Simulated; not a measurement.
# Timings for C4H9FOSe: r²SCAN, CCSD(T) and more

C4H9FOSe (SMILES C[Se]C(F)CCO) has 16 atoms, and is taken here as neutral and with spin multiplicity 1. A run at the CCSD(T)/def2-SVP level (161 basis functions) took 79 s, on 4 threads of an Arm Neoverse V1.

Neighbour distances include: C–Se 1.96 to 1.97 Å, C–F 1.39 Å, C–O 1.41 Å, C–C 1.52 Å. Single points, computed with an electronic-structure code. Each run used 4 threads of an Arm Neoverse V1.

| Method | Basis | Energy (hartree) | Correlation energy (hartree) | Wall time | Notes |
| --- | --- | --- | --- | --- | --- |
| MP2 | def2-TZVPP (360 functions) | −2732.43396 | −1.45758 | 12 s | 15 frozen orbitals |
| CCSD(T) | def2-SVP (161 functions) | −2731.55061 | −1.26567 | 79 s | 15 frozen orbitals |

No cost ratio is given, since the runs differ in settings.

Another geometry was used too. Neighbour distances include: C–Se 1.95 to 1.98 Å, C–F 1.37 Å, C–O 1.40 Å, C–C 1.52 to 1.53 Å. Single point, computed with an electronic-structure code. Settings: def2-SVP (161 functions); no search from other starts. r²SCAN-D4 took 2.5 s on 4 threads of an Arm Neoverse V1. Result: energy −2733.71790 hartree.

The CCSD(T)/def2-SVP run was launched with `dft run input.yaml --threads 4 --pin off --max-ram 7830MiB --events-out events.jsonl --progress --plain --runs-dir runs`.

Times are wall-clock times, each measured once on a shared host, where other jobs can slow it. The times of the program are those of a development build of December 2026. Unless noted, its times include a search for a lower state from other starts. Results belong to these settings; their convergence is not shown here.
